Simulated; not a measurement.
The cost of calculations on CH7AsOSi

CH7AsOSi (SMILES OC([SiH3])[AsH2]) has 11 atoms, and is taken here as neutral and with spin multiplicity 1. A run at the CCSD(T)/def2-TZVPP level (250 basis functions) took 87 s, on 4 threads of an Intel Xeon Platinum 8581C (Emerald Rapids). Every run below took under five minutes.

Neighbour distances include: C–As 2.00 Å, Si–C 1.88 Å, C–O 1.42 Å, As–H 1.52 Å. Single points, run with an electronic-structure code. Each run used 4 threads of an Intel Xeon Platinum 8581C (Emerald Rapids).

Method     Basis                       Energy (hartree)  Correlation energy (hartree)  HOMO–LUMO gap (eV)  Dipole (D)  Wall time  Notes
PBE-D4     def2-TZVPP (250 functions)  −2642.31416       –                             5.01                1.34        1.7 s      also forces
r²SCAN-D4  def2-TZVPP (250 functions)  −2642.83718       –                             5.59                1.32        2.8 s      also forces
B3LYP-D4   def2-TZVPP (250 functions)  −2643.02022       –                             6.53                1.39        3.5 s      also forces
PBE0-D4    def2-TZVPP (250 functions)  −2642.41541       –                             6.97                –           2.3 s
ωB97X-V    def2-TZVPP (250 functions)  −2642.64696       –                             11.18               –           4.8 s
B2PLYP     def2-TZVPP (250 functions)  −2642.34927       –                             –                   –           3.7 s      16 frozen orbitals
MP2        def2-QZVPP (483 functions)  −2641.16716       −1.14324                      –                   –           18 s       16 frozen orbitals
CCSD(T)    def2-TZVPP (250 functions)  −2640.85854       −0.89458                      –                   –           87 s       16 frozen orbitals

On like hardware and at like settings, r²SCAN-D4/def2-TZVPP took about 1.6 times as long as PBE-D4/def2-TZVPP, and B3LYP-D4/def2-TZVPP about 2.0 times. No ratio to PBE-D4/def2-TZVPP is drawn for the other higher levels, since the runs differ in settings.

The CCSD(T)/def2-TZVPP run was launched with:
    dft run in.yaml --threads 4 --pin off --events-out ev --progress --plain --max-ram 10444MiB

Each time is the wall time of a single run on a host shared with other jobs, which makes it rough. The program was a development build of December 2026, and later builds may differ in speed. Unless noted, its times include a search for a lower state from other starts. Results belong to these settings; their convergence is not shown here.
